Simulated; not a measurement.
# Timings for C3H7BSi: r²SCAN, CCSD(T) and more

C3H7BSi (SMILES BCC#C[SiH3]) has 12 atoms, and is taken here as neutral and with spin multiplicity 1. A run at the CCSD(T)/def2-SVP level (109 basis functions) finished in 9.6 s, on 2 threads of an Arm Neoverse V2. Every run below took under ten seconds.

Neighbour distances include: Si–C 1.83 Å, C–C 1.22 to 1.46 Å, B–C 1.57 Å, Si–H 1.49 Å. Single points, run with an electronic-structure code. Hardware for each run: 2 threads of an Arm Neoverse V2.

| Method | Basis | Energy (hartree) | Correlation energy (hartree) | Wall time | Notes |
| --- | --- | --- | --- | --- | --- |
| MP2 | def2-TZVPP (264 functions) | −431.98346 | −0.69375 | 6.9 s | 9 frozen orbitals |
| CCSD(T) | def2-SVP (109 functions) | −431.68030 | −0.64963 | 9.6 s | 9 frozen orbitals |

No cost ratio is given, since the runs differ in settings.

Another geometry was used too. Neighbour distances include: Si–C 1.84 Å, C–C 1.21 to 1.45 Å, B–C 1.57 Å, Si–H 1.47 Å. Single point, run with an electronic-structure code. Settings: def2-SVP (109 functions); no search from other starts. r²SCAN-D4 took 1.8 s on 2 threads of an Arm Neoverse V2. Result: energy −432.46084 hartree, HOMO–LUMO gap 4.19 eV.

The CCSD(T)/def2-SVP run was launched with `dft run input.yaml --threads 2 --pin off --max-ram 5220MiB --events-out events.jsonl --progress --plain --runs-dir runs`.

Each time is the wall time of a single run on a host shared with other jobs, which makes it rough. The times of the program are those of a development build of December 2026. Unless noted, its times include a search for a lower state from other starts. The results hold for the settings shown, and need not be converged.
